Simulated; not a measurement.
# What PBE and HSE06 cost for ZnSi23O48

The system is a supercell of composition ZnSi23O48. A run at the HSE06 level (72 atoms, 1×1×1 shifted k mesh) took 52 s, on one NVIDIA GB300 GPU and 8 threads of an Arm Neoverse V2.

Cell: 72 atoms, edges of 9.902, 9.902 and 10.886 Å, angles of 90°, 90° and 120°, 12.84 Å³ per atom. Single points with forces, populations and analysis of states, computed with an electronic-structure code. Settings: a 1×1×1 shifted k mesh; spin-polarised; symmetry off.

| Method | Basis | Gap (eV) | Largest force (eV/Å) | Net moment (μB) | Wall time | Hardware |
| --- | --- | --- | --- | --- | --- | --- |
| LDA | PAW, 420 eV | 0.13 | 0.272 | 2.00 | 5.1 s | 1 × NVIDIA H100 + 4 threads, AMD EPYC 7R13 (Zen 3) |
| PBE | PAW, 420 eV | 0.18 | 0.198 | 2.00 | 7.1 s | 1 × NVIDIA H100 + 4 threads, AMD EPYC 7R13 (Zen 3) |
| r²SCAN | PAW, 500 eV | 0.37 | 0.285 | 2.00 | 14 s | 1 × NVIDIA H100 + 4 threads, AMD EPYC 7R13 (Zen 3) |
| HSE06 | PAW, 420 eV | 1.10 | 0.866 | 2.00 | 52 s | 1 × NVIDIA GB300 + 8 threads, Arm Neoverse V2 |
| PBE0 | PAW, 420 eV | 1.83 | 0.914 | 2.00 | 64 s | 1 × NVIDIA H100 + 4 threads, AMD EPYC 7R13 (Zen 3) |

No ratio to PBE is drawn for r²SCAN, HSE06 or PBE0, because of different hardware or settings or searches for a lower state. From PBE to HSE06 the gap goes from 0.18 to 1.10 eV.

The HSE06 run was launched with `dft run in.yaml --threads 8 --pin off --max-ram 118750MiB --runs-dir r --events-out ev --progress --plain --backend cuda --devices 0,`.

Times are wall-clock times, each measured once on a host shared with other jobs, which makes it rough. Other jobs may have used the GPU too. The times of the program are those of a development build of December 2026. With spin, its times can include a search for a lower state. Gaps lie between the cell's highest filled and lowest empty level on the k mesh. The 1×1×1 mesh is coarse, and a denser one would cost more. Results belong to these settings; their convergence is not shown here.
